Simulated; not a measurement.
# NaH: results and run times by method

The system is a crystal of composition NaH. A run at the HSE06 level (4 atoms, 6×6×6 k mesh) finished in 11 min, on 1 thread of an Arm Neoverse V1.

Cell: 4 atoms, space group Cmcm, edges of 6.021, 6.021 and 3.354 Å, angles of 90°, 90° and 148.6°, 15.85 Å³ per atom. Single points, computed with an electronic-structure code. Settings: no spin polarisation. Hardware for each run: 1 thread of an Arm Neoverse V1.

| Method | Basis | k mesh | Gap (eV) | Pressure (GPa) | Largest force (eV/Å) | Wall time | Notes |
| --- | --- | --- | --- | --- | --- | --- | --- |
| PBE | PAW, 420 eV | 6×6×6 | 3.05 | 0.0 | 0.006 | 2.2 s | also forces and stress |
| r²SCAN | PAW, 500 eV | 8×8×8 | 3.46 | – | – | 23 s | started from an earlier run; also bands on a path |
| HSE06 | PAW, 420 eV | 6×6×6 | 3.98 | −0.3 | 0.027 | 11 min | also forces, stress, bands on a path, DOS, populations and fields on a grid |

No ratio to PBE is drawn for r²SCAN or HSE06, since the runs differ in settings. From PBE to HSE06 the gap goes from 3.05 to 3.98 eV.

Starting cell: 4 atoms, space group Cmcm, edges of 5.697, 5.697 and 3.367 Å, angles of 90°, 90° and 147.2°, 14.80 Å³ per atom. Relaxation of cell and atoms, run with an electronic-structure code. Settings: plane waves to 500 eV with PAW; an 8×8×8 k mesh; no spin polarisation. r²SCAN+rVV10 took 41 s on 2 threads of an AMD EPYC 7R13 (Zen 3). Result: relaxed volume 14.52 Å³/atom, gap 3.78 eV.

The HSE06 run was launched with `dft run input.yaml --threads 1 --pin off --max-ram 3072MiB --backend cpu --events-out ev --progress --plain --runs-dir out`.

Times are wall-clock times, each measured once on a shared host, where other jobs can slow it. The program was a development build of December 2026, and later builds may differ in speed. Gaps are read on the k mesh, which can miss the band edges. Results belong to these settings; their convergence is not shown here.
